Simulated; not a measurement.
# How long does r²SCAN take for C3H3LiSi?

C3H3LiSi (SMILES [Li][Si]#CC=C) has 8 atoms, and is taken here as neutral and with spin multiplicity 1. A run at the r²SCAN-D4/def2-SVP level (84 basis functions) needed 1.4 s, on 2 threads of an Arm Neoverse V2.

Neighbour distances: Si–C 1.69 Å, Li–Si 2.40 Å, C–C 1.34 to 1.40 Å, C–H 1.08 to 1.09 Å. Single points, run with an electronic-structure code. Each one ran with 2 threads of an Arm Neoverse V2.
- r²SCAN-D4 (def2-SVP, 84 functions; no search from other starts): 1.4 s; energy −412.73821 hartree
- HF (STO-3G, 32 functions): 0.20 s; energy −406.67593 hartree

No cost ratio is given, since the runs differ in settings.

The r²SCAN-D4/def2-SVP run was launched with `dft run input.yaml --threads 2 --pin off --max-ram 4350MiB --events-out events.jsonl --progress --plain --runs-dir runs`.

Each time is the wall time of a single run on a host shared with other jobs, which makes it rough. The times of the program are those of a development build of December 2026. Unless noted, its times include a search for a lower state from other starts. The results hold for the settings shown, and need not be converged.
